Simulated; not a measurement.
# The cost of calculations on Zr4P4

Zr4P4 has 8 atoms, and is taken here as neutral and with spin multiplicity 1. A run at the MP2/def2-TZVP level (308 basis functions) took 2.3 min, on 4 threads of an Intel Xeon at 2.5 GHz, building on an earlier run. Every run below took under ten minutes.

Neighbour distances: Zr–Zr 2.89 to 3.28 Å, Zr–P 2.39 to 2.80 Å, P–P 2.20 to 2.27 Å. Single points, computed with an electronic-structure code. Settings: no search from other starts. Each one ran with 4 threads of an Intel Xeon at 2.5 GHz.
- PBE-D4 (def2-TZVP, 308 functions; core potential; started from an earlier run; also forces): 22 s; energy −1553.25478 hartree, HOMO–LUMO gap 0.42 eV, dipole 4.47 D
- r²SCAN-D4 (def2-TZVP, 308 functions; core potential; started from an earlier run): 36 s; energy −1553.75582 hartree, HOMO–LUMO gap 0.51 eV
- HF (STO-3G, 144 functions): 17 s; energy −15360.72599 hartree, HOMO–LUMO gap 6.45 eV
- PBE0-D4 (def2-TZVP, 308 functions; core potential; started from an earlier run): 53 s; energy −1553.21137 hartree, HOMO–LUMO gap 1.66 eV
- ωB97X-V (def2-TZVP, 308 functions; core potential; started from an earlier run): 5.9 min; energy −1553.31262 hartree, HOMO–LUMO gap 5.26 eV
- MP2 (def2-TZVP, 308 functions; 20 frozen orbitals; core potential; started from an earlier run): 2.3 min; energy −1551.03863 hartree, correlation energy −2.00859 hartree

No ratio to PBE-D4/def2-TZVP is drawn for the higher levels, since the runs differ in settings.

The MP2/def2-TZVP run was launched with `dft run in.yaml --threads 4 --pin off --events-out ev --progress --plain --max-ram 6963MiB`.

Each time is the wall time of a single run on a shared host, where other jobs can slow it. The program was a development build of December 2026, and later builds may differ in speed. The results hold for the settings shown, and need not be converged.
